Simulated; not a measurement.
# What PBEsol and HSE06 cost for VAl31As32

The system is a supercell of composition VAl31As32 with a charge of −1 per cell. A run at the HSE06 level (64 atoms, 1×1×1 shifted k mesh) needed 92 s, on one NVIDIA GB300 GPU and 8 threads of an Arm Neoverse V2. Every run below took under five minutes.

Cell: 64 atoms, edges of 11.348 Å, angles of 90°, 22.83 Å³ per atom. Single point with forces, populations and analysis of states, computed with an electronic-structure code. Settings: plane waves to 420 eV with PAW; a 1×1×1 shifted k mesh; spin-polarised; symmetry off. HSE06 took 92 s on one NVIDIA GB300 GPU and 8 threads of an Arm Neoverse V2. Result: largest force 0.624 eV/Å.

At one k point in this cell, the results of HSE06 may be off. The forces show that the atoms are well away from equilibrium.

Starting cell: 64 atoms, edges of 11.348 Å, angles of 90°, 22.83 Å³ per atom. Its atoms' positions may differ from those above. Relaxation of the atoms, run with an electronic-structure code. Further output: populations. Settings: plane waves to 420 eV with PAW; a 1×1×1 shifted k mesh; spin-polarised; symmetry off. PBEsol took 10 s on one NVIDIA GB300 GPU and 8 threads of an Arm Neoverse V2. Result: gap 0.32 eV, net moment 3.00 μB.

The HSE06 run was launched with `dft run in.yaml --threads 8 --pin off --max-ram 118750MiB --runs-dir r --events-out ev --progress --plain --backend cuda --devices 0,`.

Times are wall-clock times, each measured once on a shared host, where other jobs can slow it. Other jobs may have used the GPU too. The program was a development build of December 2026, and later builds may differ in speed. With spin, its times can include a search for a lower state. Gaps lie between the cell's highest filled and lowest empty level on the k mesh. Results belong to these settings; their convergence is not shown here.
